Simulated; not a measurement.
# C2H4BeF: results and run times by method

C2H4BeF (SMILES [CH2+][CH2][Be][F]) has 8 atoms, and is taken here with a charge of +1 and with spin multiplicity 1. A run at the CCSD(T)/def2-TZVP level (136 basis functions) needed 53 s, on 1 thread of an Arm Neoverse N1. Every run below took under a minute.

Neighbour distances: Be–F 1.36 Å, C–C 1.37 Å, Be–C 1.81 Å, C–H 1.10 Å. Single points, run with an electronic-structure code. Hardware for each run: 1 thread of an Arm Neoverse N1.
- PBE0 (def2-TZVPD, 172 functions; also forces): 8.7 s; energy −192.82434 hartree, HOMO–LUMO gap 7.97 eV
- CCSD(T) (def2-TZVP, 136 functions; 3 frozen orbitals): 53 s; energy −192.68514 hartree, correlation energy −0.67576 hartree

No cost ratio is given, since the runs differ in settings.

The CCSD(T)/def2-TZVP run was launched with `dft run input.yaml --threads 1 --pin off --max-ram 2610MiB --events-out events.jsonl --progress --plain --runs-dir runs`.

Each time is the wall time of a single run on a shared host, where other jobs can slow it. The program was a development build of December 2026, and later builds may differ in speed. Unless noted, its times include a search for a lower state from other starts. The results hold for the settings shown, and need not be converged.
